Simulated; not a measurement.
Timings for C12H24Cl3O3Ti: PBE, RPA@PBE and more

C12H24Cl3O3Ti has 43 atoms, and is taken here as neutral and with spin multiplicity 2. A run at the RPA@PBE/def2-SVP level (415 basis functions) finished in 14 s, on one NVIDIA H100 GPU and 2 threads of an AMD EPYC 7R13 (Zen 3), building on an earlier run. Every run below took under a minute.

Neighbour distances include: Ti–Cl 2.31 to 2.39 Å, Ti–O 2.09 to 2.19 Å, C–O 1.45 to 1.46 Å, C–C 1.52 to 1.53 Å. Single points, run with an electronic-structure code. Settings: unrestricted; no search from other starts; started from an earlier run. Each run used one NVIDIA H100 GPU and 2 threads of an AMD EPYC 7R13 (Zen 3).

Method     Basis                      Energy (hartree)  Correlation energy (hartree)  Dipole (D)  Wall time  Notes
PBE-D4     def2-TZVP (765 functions)  −2926.37369       –                             5.13        9.5 s      density fitting; also forces
revPBE-D4  def2-TZVP (765 functions)  −2927.55065       –                             –           12 s       density fitting
r²SCAN-D4  def2-TZVP (765 functions)  −2927.51476       –                             –           13 s       density fitting
PBE0-D4    def2-TZVP (765 functions)  −2926.58342       –                             –           18 s       density fitting
MP2        def2-SVP (415 functions)   −2922.02349       −2.89622                      –           10 s       35 frozen orbitals
RPA@PBE    def2-SVP (415 functions)   −2923.61965       −4.71198                      –           14 s       35 frozen orbitals

No ratio to PBE-D4/def2-TZVP is drawn for the higher levels, since the runs differ in settings.

The RPA@PBE/def2-SVP run was launched with:
    dft run in.yaml --threads 2 --pin off --events-out ev --progress --plain --max-ram 22528MiB --backend cuda --devices 0, --max-vram 18GiB

Times are wall-clock times, each measured once on a host shared with other jobs, which makes it rough. Other jobs may have used the GPU too. The program was a development build of December 2026, and later builds may differ in speed. The results hold for the settings shown, and need not be converged.
